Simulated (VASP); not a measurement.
# LaGa6 at 2 levels of theory: results, times and hardware

The system is a crystal of composition LaGa6. A run at the r²SCAN level (7 atoms, 4×4×4 k mesh) needed 5.0 min in VASP, with 1 MPI rank on an Intel Xeon. Every run below took under ten minutes.

Cell: 7 atoms, space group Pm-3m, edges of 5.213 Å, angles of 90°, 20.24 Å³ per atom. Single points with forces and stress, computed with VASP 6.6.1. Settings: a 4×4×4 k mesh; no spin polarisation. Each run used 1 MPI rank on an Intel Xeon.

| Method | Basis | Gap (eV) | Pressure (GPa) | Largest force (eV/Å) | Wall time | Notes |
| --- | --- | --- | --- | --- | --- | --- |
| PBE | PAW (Ga_d, La), 500 eV | none | 37.5 | 3.717 | 92 s |  |
| r²SCAN | PAW (Ga_d, La), 550 eV | none | 34.9 | 3.524 | 5.0 min | also fields on a grid |

No ratio is drawn from the two times, since the runs differ in settings. The forces show that the atoms are well away from equilibrium. The time of r²SCAN includes a first step with PBE, which took 93 s.

Each step of the r²SCAN run was launched with `mpirun -np 1 vasp_std > vasp.out`.

Times are wall-clock times, each measured once on a shared host, where other jobs can slow it. The results hold for the settings shown, and need not be converged.
